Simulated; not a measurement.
# CH2NaOSn: results and run times by method

CH2NaOSn has 6 atoms, and is taken here with a charge of −1 and with spin multiplicity 1. A run at the r²SCAN-D4/def2-SVPD level (109 basis functions) took 2.7 s, on 2 threads of an Intel Xeon at 2.7 GHz. Every run below took under ten seconds.

Neighbour distances include: Na–Sn 2.88 Å, Sn–C 2.49 Å, Na–O 2.05 Å, Na–C 2.77 Å. No bond of normal length joins CHNaOSn and H, which come within 2.36 Å. Single points, computed with an electronic-structure code. Hardware for each run: 2 threads of an Intel Xeon at 2.7 GHz.
- r²SCAN-D4 (def2-SVPD, 109 functions; no search from other starts; core potential): 2.7 s; energy −490.89567 hartree
- HF (STO-3G, 48 functions): 0.83 s; energy −6235.15898 hartree

No ratio is drawn from the two times, since the runs differ in settings.

The r²SCAN-D4/def2-SVPD run was launched with `dft run input.yaml --threads 2 --pin off --max-ram 4350MiB --events-out events.jsonl --progress --plain --runs-dir runs`.

Each time is the wall time of a single run on a shared host, where other jobs can slow it. The times of the program are those of a development build of December 2026. Unless noted, its times include a search for a lower state from other starts. Results belong to these settings; their convergence is not shown here.
